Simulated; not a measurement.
The cost of calculations on NiZn

The system is a crystal of composition NiZn. A relaxation of cell and atoms at the r²SCAN level (2 atoms, 16×16×14 k mesh) needed 3.3 min, on 1 thread of an Arm Neoverse V2. Every run below took under five minutes.

Starting cell: 2 atoms, space group P4/mmm, edges of 2.754, 2.754 and 3.214 Å, angles of 90°, 12.19 Å³ per atom. Relaxations of cell and atoms, run with an electronic-structure code. Settings: no spin polarisation.

Method  Basis        k mesh    Relaxed volume (Å³/atom)  Gap (eV)  Wall time  Hardware                                               Notes
PBE     PAW, 420 eV  20×20×18  12.07                     none      76 s       1 thread, Intel Xeon Platinum 8488C (Sapphire Rapids)
r²SCAN  PAW, 500 eV  16×16×14  11.56                     none      3.3 min    1 thread, Arm Neoverse V2                              also fields on a grid

No cost ratio is given, since the runs differ in hardware and settings.

The r²SCAN run was launched with:
    dft run input.yaml --threads 1 --pin off --max-ram 2560MiB --backend cpu --events-out ev --progress --plain --runs-dir out

Times are wall-clock times, each measured once on a shared host, where other jobs can slow it. The program was a development build of December 2026, and later builds may differ in speed. The results hold for the settings shown, and need not be converged.
